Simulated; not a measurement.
# What PBE and CCSD(T) cost for MgF2

MgF2 has 3 atoms, and is taken here with a charge of +1 and with spin multiplicity 4, which need not be its ground state. A run at the CCSD(T)/def2-TZVPP level (94 basis functions) took 6.0 s, on 4 threads of an Arm Neoverse V1, building on an earlier run. Every run below took under ten seconds.

Neighbour distances: Mg–F 2.30 Å. No bond of normal length joins MgF and F, which come within 1.79 Å. Single points, computed with an electronic-structure code. Settings: unrestricted; no search from other starts. Each one ran with 4 threads of an Arm Neoverse V1.

| Method | Basis | Energy (hartree) | Correlation energy (hartree) | Wall time | Notes |
| --- | --- | --- | --- | --- | --- |
| LDA | def2-TZVP (94 functions) | −397.12361 | – | 0.55 s | started from an earlier run |
| PBE-D4 | def2-TZVP (94 functions) | −399.05143 | – | 1.4 s | started from an earlier run |
| B97M-V | def2-TZVP (94 functions) | −399.22942 | – | 7.0 s | started from an earlier run |
| r²SCAN-D4 | def2-TZVP (94 functions) | −399.24486 | – | 3.2 s | started from an earlier run |
| HF | STO-3G (19 functions) | −392.94528 | – | 0.10 s |  |
| BHLYP-D4 | def2-TZVP (94 functions) | −399.28334 | – | 1.8 s | started from an earlier run |
| r²SCAN0-D4 | def2-TZVP (94 functions) | −399.20861 | – | 3.3 s | started from an earlier run |
| r²SCANh-D4 | def2-TZVP (94 functions) | −399.22850 | – | 3.2 s | started from an earlier run |
| MP2 | def2-TZVP (94 functions) | −398.73379 | −0.57225 | 0.55 s | 3 frozen orbitals; started from an earlier run |
| RPA@PBE | def2-TZVP (94 functions) | −399.09765 | −1.07781 | 1.2 s | 3 frozen orbitals; started from an earlier run |
| CCSD(T) | def2-TZVPP (94 functions) | −398.77958 | −0.61805 | 6.0 s | 3 frozen orbitals; started from an earlier run |

No ratio to PBE-D4/def2-TZVP is drawn for the higher levels, because of different settings or a start from an earlier run.

The CCSD(T)/def2-TZVPP run was launched with `dft run in.yaml --threads 4 --pin off --events-out ev --progress --plain --max-ram 3916MiB`.

Each time is the wall time of a single run on a host shared with other jobs, which makes it rough. The program was a development build of December 2026, and later builds may differ in speed. Results belong to these settings; their convergence is not shown here.
